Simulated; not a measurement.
# What HF and r²SCAN cost for GeSiHOCl

GeSiHOCl has 5 atoms, and is taken here as neutral and with spin multiplicity 1. A run at the r²SCAN-D4/def2-SVP level (87 basis functions) needed 1.5 s, on 2 threads of an Intel Xeon Platinum 8259CL (Cascade Lake). Every run below took under ten seconds.

Neighbour distances: Ge–Cl 2.17 Å, Ge–O 2.22 Å, Si–O 1.53 Å. No bond of normal length joins GeSiOCl and H, which come within 1.91 Å. Single points, computed with an electronic-structure code. Hardware for each run: 2 threads of an Intel Xeon Platinum 8259CL (Cascade Lake).

| Method | Basis | Energy (hartree) | HOMO–LUMO gap (eV) | Wall time | Notes |
| --- | --- | --- | --- | --- | --- |
| r²SCAN-D4 | def2-SVP (87 functions) | −2901.90459 | 3.53 | 1.5 s | no search from other starts |
| HF | STO-3G (42 functions) | −2866.33087 | – | 0.32 s |  |

No cost ratio is given, since the runs differ in settings.

The r²SCAN-D4/def2-SVP run was launched with `dft run input.yaml --threads 2 --pin off --max-ram 4350MiB --events-out events.jsonl --progress --plain --runs-dir runs`.

Times are wall-clock times, each measured once on a host shared with other jobs, which makes it rough. The times of the program are those of a development build of December 2026. Unless noted, its times include a search for a lower state from other starts. Results belong to these settings; their convergence is not shown here.
